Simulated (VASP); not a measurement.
# The cost of calculations on RbK3

The system is a crystal of composition RbK3. A run at the r²SCAN level (4 atoms, 7×7×7 k mesh) finished in 12 min in VASP, with 1 MPI rank on an Intel Xeon.

Cell: 4 atoms, space group Fm-3m, edges of 7.710 Å, angles of 60°, 81.03 Å³ per atom. Single points, run with VASP 6.6.1. Settings: no spin polarisation.

| Method | Basis | k mesh | Gap (eV) | Pressure (GPa) | Wall time | Hardware |
| --- | --- | --- | --- | --- | --- | --- |
| LDA | PAW (K_sv, Rb_sv), 500 eV | 4×4×4 | none | −0.5 | 53 s | 1 MPI rank, Intel Xeon |
| PBEsol | PAW (K_sv, Rb_sv), 500 eV | 4×4×4 | none | −0.2 | 62 s | 1 MPI rank, Intel Xeon Platinum 8481C (Sapphire Rapids) |
| r²SCAN | PAW (K_sv, Rb_sv), 550 eV | 7×7×7 | none | 0.0 | 12 min | 1 MPI rank, Intel Xeon |

No ratio to LDA is drawn for r²SCAN, since the runs differ in settings. The time of r²SCAN includes a first step with PBE, which took 1.9 min.

Starting cell: 4 atoms, space group Fm-3m, edges of 8.224 Å, angles of 60°, 98.31 Å³ per atom. Relaxation of cell and atoms, run with VASP 6.6.1. Settings: plane waves to 550 eV with PAW (K_sv, Rb_sv); a 4×4×4 k mesh; no spin polarisation. r²SCAN took 35 min with 1 MPI rank on an AMD EPYC (Zen 5). Result: relaxed volume 81.63 Å³/atom, no gap.

The time of r²SCAN includes a first relaxation with PBE, which took 4.7 min.

Each step of the r²SCAN (single point) run was launched with `mpirun -np 1 vasp_std > vasp.out`.

Times are wall-clock times, each measured once on a shared host, where other jobs can slow it. Results belong to these settings; their convergence is not shown here.
